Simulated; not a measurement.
# Timings for C5H8N2Si: r²SCAN and PBE0

C5H8N2Si (SMILES C=Cc1cn([SiH3])cn1) has 16 atoms, and is taken here as neutral and with spin multiplicity 3, which need not be its ground state. A run at the PBE0/def2-SVPD level (228 basis functions) needed 17 s, on 4 threads of an Arm Neoverse V1. Every run below took under a minute.

Neighbour distances include: Si–N 1.78 Å, C–N 1.30 to 1.39 Å, C–C 1.34 to 1.46 Å, Si–H 1.48 to 1.49 Å. Single point, computed with an electronic-structure code. Settings: def2-SVPD (228 functions); unrestricted. PBE0 took 17 s on 4 threads of an Arm Neoverse V1. Result: energy −593.43414 hartree.

Another geometry was used too. Neighbour distances include: Si–N 1.75 Å, C–N 1.29 to 1.38 Å, C–C 1.33 to 1.44 Å, Si–H 1.46 Å. Single point, run with an electronic-structure code. Settings: def2-SVP (156 functions); unrestricted; no search from other starts. r²SCAN-D4 took 6.3 s on 4 threads of an Arm Neoverse V1. Result: energy −593.69293 hartree.

The PBE0/def2-SVPD run was launched with `dft run input.yaml --threads 4 --pin off --max-ram 7830MiB --events-out events.jsonl --progress --plain --runs-dir runs`.

Times are wall-clock times, each measured once on a shared host, where other jobs can slow it. The times of the program are those of a development build of December 2026. Unless noted, its times include a search for a lower state from other starts. Results belong to these settings; their convergence is not shown here.
